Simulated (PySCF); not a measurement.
# What KT2 and PBE0 cost for C16H20Si

C16H20Si (SMILES CC[Si](CC)(c1ccccc1)c1ccccc1) has 37 atoms, and is taken here as neutral and with spin multiplicity 1. An NMR calculation at the PBE0/pcSseg-1 level (396 basis functions) needed 2.0 min in PySCF, on 2 threads of an Intel Xeon 6975P-C (Granite Rapids). Every run below took under five minutes.

Neighbour distances: Si–C 1.89 Å, C–C 1.39 to 1.53 Å, C–H 1.09 to 1.10 Å. NMR calculations, computed with PySCF 2.14.0 (with in-house routines). Settings: pcSseg-1 (396 functions); density fitting. Each run used 2 threads of an Intel Xeon 6975P-C (Granite Rapids).
- KT2: 1.8 min; mean C shielding 86.0 ppm, mean H shielding 27.07 ppm, HOMO–LUMO gap 4.67 eV
- PBE0 (also fields on a grid): 2.0 min; mean C shielding 79.4 ppm, mean H shielding 27.05 ppm, HOMO–LUMO gap 6.52 eV

No ratio is drawn from the two times, since the runs differ in settings.

Times are wall-clock times, each measured once on a shared host, where other jobs can slow it. The results hold for the settings shown, and need not be converged.
